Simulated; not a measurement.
# The cost of calculations on C9H20ClN

C9H20ClN has 31 atoms, and is taken here with a charge of +1 and with spin multiplicity 2. A run at the B2GP-PLYP/6-31++G** level (322 basis functions) finished in 1.8 min, on 4 threads of an Intel Xeon 6975P-C (Granite Rapids).

Neighbour distances: C–N 1.50 to 1.52 Å, C–C 1.52 to 1.55 Å, C–H 1.10 to 1.12 Å. No bond of normal length joins C9H20N and Cl, which come within 2.24 Å. Single points, run with an electronic-structure code. Settings: unrestricted; no search from other starts. Each one ran with 4 threads of an Intel Xeon 6975P-C (Granite Rapids).

| Method | Basis | Energy (hartree) | Wall time | Notes |
| --- | --- | --- | --- | --- |
| PBE-D4 | def2-TZVP (467 functions) | −869.07949 | 16 s | started from an earlier run |
| HF | def2-TZVP (467 functions) | −866.29294 | 40 s | started from an earlier run |
| PBE0-D4 | def2-TZVP (467 functions) | −869.18434 | 64 s |  |
| B2GP-PLYP | 6-31++G** (322 functions) | −868.89647 | 1.8 min | 15 frozen orbitals |

No ratio to PBE-D4/def2-TZVP is drawn for PBE0-D4/def2-TZVP or B2GP-PLYP/6-31++G**, since the runs differ in settings.

The B2GP-PLYP/6-31++G** run was launched with `dft run in.yaml --threads 4 --pin off --events-out ev --progress --plain --max-ram 6963MiB`.

Each time is the wall time of a single run on a host shared with other jobs, which makes it rough. The times of the program are those of a development build of December 2026. Results belong to these settings; their convergence is not shown here.
